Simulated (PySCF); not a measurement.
How long does CCSD(T) take for C2H5GeSi?

C2H5GeSi has 9 atoms, and is taken here with a charge of +1 and with spin multiplicity 1. A run at the CCSD(T)/cc-pVDZ level (98 basis functions) took 37 s in PySCF, on 1 thread of an Intel Xeon 6975P-C (Granite Rapids).

Neighbour distances include: Ge–C 1.90 Å, Si–C 1.80 Å, C–C 1.22 Å, Ge–H 1.53 Å. Single points, run with PySCF 2.14.0. Each one ran with 1 thread of an Intel Xeon 6975P-C (Granite Rapids).

Method   Basis                   Energy (hartree)  Correlation energy (hartree)  HOMO–LUMO gap (eV)  Wall time  Notes
PBE      cc-pVDZ (98 functions)  −2444.69798       –                             1.50                28 s
revPBE   cc-pVDZ (98 functions)  −2445.03728       –                             1.52                25 s
M06-L    cc-pVDZ (98 functions)  −2445.20898       –                             1.82                36 s
r²SCAN   cc-pVDZ (98 functions)  −2445.18302       –                             1.80                35 s
HF       3-21G (63 functions)    −2430.58082       –                             8.86                0.99 s
B3LYP    cc-pVDZ (98 functions)  −2445.34261       –                             2.90                23 s
M06-2X   cc-pVDZ (98 functions)  −2445.21579       –                             5.13                40 s
PBE0     cc-pVDZ (98 functions)  −2444.78571       –                             3.28                20 s
B2PLYP   cc-pVDZ (98 functions)  −2444.65014       –                             –                   22 s       16 frozen orbitals
CCSD(T)  cc-pVDZ (98 functions)  −2443.04974       −0.51274                      –                   37 s       16 frozen orbitals

At the same numerical settings on the same kind of machine, PBE0/cc-pVDZ took about 0.73 times as long as PBE/cc-pVDZ, B2PLYP/cc-pVDZ about 0.78 times and CCSD(T)/cc-pVDZ about 1.3 times. A ratio under one can come from fewer iterations or a quieter host.

The CCSD(T)/cc-pVDZ run was launched with:
    OMP_NUM_THREADS=1 python job.py

Times are wall-clock times, each measured once on a shared host, where other jobs can slow it. Results belong to these settings; their convergence is not shown here.
